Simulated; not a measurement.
# What PBE and CCSD(T) cost for C2H5OSi

C2H5OSi has 9 atoms, and is taken here with a charge of +1 and with spin multiplicity 1. A run at the CCSD(T)/def2-TZVPP level (205 basis functions) needed 62 s, on 2 threads of an Arm Neoverse V1. Every run below took under five minutes.

Neighbour distances include: Si–O 1.90 Å, Si–C 1.82 Å, C–C 1.35 Å, O–H 0.97 Å. Single points, computed with an electronic-structure code. Settings: def2-TZVPP (205 functions). Hardware for each run: 2 threads of an Arm Neoverse V1.
- PBE-D4: 2.2 s; energy −443.36889 hartree
- r²SCAN-D4: 4.4 s; energy −443.58221 hartree
- B3LYP-D4: 2.7 s; energy −443.73616 hartree
- PBE0-D4: 2.8 s; energy −443.40235 hartree, HOMO–LUMO gap 4.96 eV
- ωB97M-V: 9.0 s; energy −443.62314 hartree
- CCSD(T) (8 frozen orbitals): 62 s; energy −442.95300 hartree, correlation energy −0.71690 hartree

At the same numerical settings on the same kind of machine, r²SCAN-D4 took about 2.0 times as long as PBE-D4, ωB97M-V about 4.1 times and CCSD(T) about 28 times.

The CCSD(T) run was launched with `dft run in.yaml --threads 2 --pin off --events-out ev --progress --plain --max-ram 4352MiB`.

Each time is the wall time of a single run on a host shared with other jobs, which makes it rough. The times of the program are those of a development build of December 2026. Unless noted, its times include a search for a lower state from other starts. The results hold for the settings shown, and need not be converged.
